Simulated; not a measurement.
# How long does r²SCAN take for CH4Na2Si?

CH4Na2Si has 8 atoms, and is taken here as neutral and with spin multiplicity 1. A run at the r²SCAN-D4/def2-SVP level (82 basis functions) finished in 6.1 s, on 2 threads of an Intel Xeon at 2.5 GHz (Skylake/Cascade Lake). Every run below took under ten seconds.

Neighbour distances include: Na–Si 3.39 Å, Na–Na 2.96 Å, Si–C 1.72 Å, Na–C 2.41 Å. Single points, run with an electronic-structure code. Each run used 2 threads of an Intel Xeon at 2.5 GHz (Skylake/Cascade Lake).

| Method | Basis | Energy (hartree) | Wall time | Notes |
| --- | --- | --- | --- | --- |
| r²SCAN-D4 | def2-SVP (82 functions) | −654.05542 | 6.1 s | no search from other starts |
| HF | STO-3G (36 functions) | −644.68902 | 1.5 s |  |

No ratio is drawn from the two times, since the runs differ in settings.

The r²SCAN-D4/def2-SVP run was launched with `dft run input.yaml --threads 2 --pin off --max-ram 4350MiB --events-out events.jsonl --progress --plain --runs-dir runs`.

Each time is the wall time of a single run on a host shared with other jobs, which makes it rough. The times of the program are those of a development build of December 2026. Unless noted, its times include a search for a lower state from other starts. Results belong to these settings; their convergence is not shown here.
